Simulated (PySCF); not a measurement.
The cost of calculations on C11H18

C11H18 (SMILES CC1(C=C2CCC2)CCCC1) has 29 atoms, and is taken here as neutral and with spin multiplicity 1. An NMR calculation at the PBE0/pcSseg-1 level (277 basis functions) needed 74 s in PySCF, on 2 threads of an Intel Xeon Platinum 8259CL (Cascade Lake). Every run below took under five minutes.

Neighbour distances: C–C 1.33 to 1.55 Å, C–H 1.10 Å. NMR calculations, run with PySCF 2.14.0 (with in-house routines). Settings: pcSseg-1 (277 functions); density fitting. Hardware for each run: 2 threads of an Intel Xeon Platinum 8259CL (Cascade Lake).

Method  Mean C shielding (ppm)  Mean H shielding (ppm)  HOMO–LUMO gap (eV)  Wall time  Notes
PBE0    132.7                   29.34                   7.02                74 s       also field gradients and fields on a grid
WP04    118.8                   29.73                   6.15                63 s

No cost ratio is given, since the runs differ in settings.

Times are wall-clock times, each measured once on a shared host, where other jobs can slow it. Results belong to these settings; their convergence is not shown here.
